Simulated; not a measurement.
# Timings for K2MnCl6: PBE and r²SCAN

The system is a crystal of composition K2MnCl6. A relaxation of cell and atoms at the r²SCAN level (9 atoms, 6×6×6 k mesh) finished in 3.3 min, on 1 thread of an Arm Neoverse V2. Every run below took under five minutes.

Starting cell: 9 atoms, space group Fm-3m, edges of 6.838 Å, angles of 60°, 25.12 Å³ per atom. Relaxations of cell and atoms, computed with an electronic-structure code. Further output: populations. Settings: a 6×6×6 k mesh; spin-polarised. Each run used 1 thread of an Arm Neoverse V2.
- PBE (plane waves to 420 eV with PAW): 1.8 min; relaxed volume 26.87 Å³/atom, gap 1.24 eV, net moment 3.00 μB
- r²SCAN (plane waves to 500 eV with PAW): 3.3 min; relaxed volume 25.26 Å³/atom, gap 1.22 eV, net moment 3.00 μB

No cost ratio is given, since the runs differ in settings.

The r²SCAN run was launched with `dft run input.yaml --threads 1 --pin off --max-ram 2560MiB --backend cpu --events-out ev --progress --plain --runs-dir out`.

Each time is the wall time of a single run on a shared host, where other jobs can slow it. The program was a development build of December 2026, and later builds may differ in speed. With spin, its times can include a search for a lower state. Gaps are read on the k mesh, which can miss the band edges. Some runs may not have reached the lowest state. The results hold for the settings shown, and need not be converged.
